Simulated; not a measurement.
# ReHO3 at 3 levels of theory: results, times and hardware

ReHO3 has 5 atoms, and is taken here as neutral and with spin multiplicity 3, which need not be its ground state. A run at the PBE0-D4/def2-TZVP level (139 basis functions) took 5.5 s, on 4 threads of an Arm Neoverse V2. Every run below took under ten seconds.

Neighbour distances: Re–O 1.72 Å, Re–H 1.68 Å. Single points, computed with an electronic-structure code. Settings: def2-TZVP (139 functions); unrestricted; no search from other starts; core potential. Each one ran with 4 threads of an Arm Neoverse V2.

| Method | Energy (hartree) | Wall time | Notes |
| --- | --- | --- | --- |
| PBE-D4 | −304.48286 | 3.8 s | started from an earlier run |
| r²SCAN-D4 | −304.58308 | 8.5 s | started from an earlier run |
| PBE0-D4 | −304.37599 | 5.5 s |  |

No ratio to PBE-D4 is drawn for r²SCAN-D4 or PBE0-D4, because of different settings or a start from an earlier run.

The PBE0-D4 run was launched with `dft run in.yaml --threads 4 --pin off --events-out ev --progress --plain --max-ram 3916MiB`.

Times are wall-clock times, each measured once on a shared host, where other jobs can slow it. The program was a development build of December 2026, and later builds may differ in speed. The results hold for the settings shown, and need not be converged.
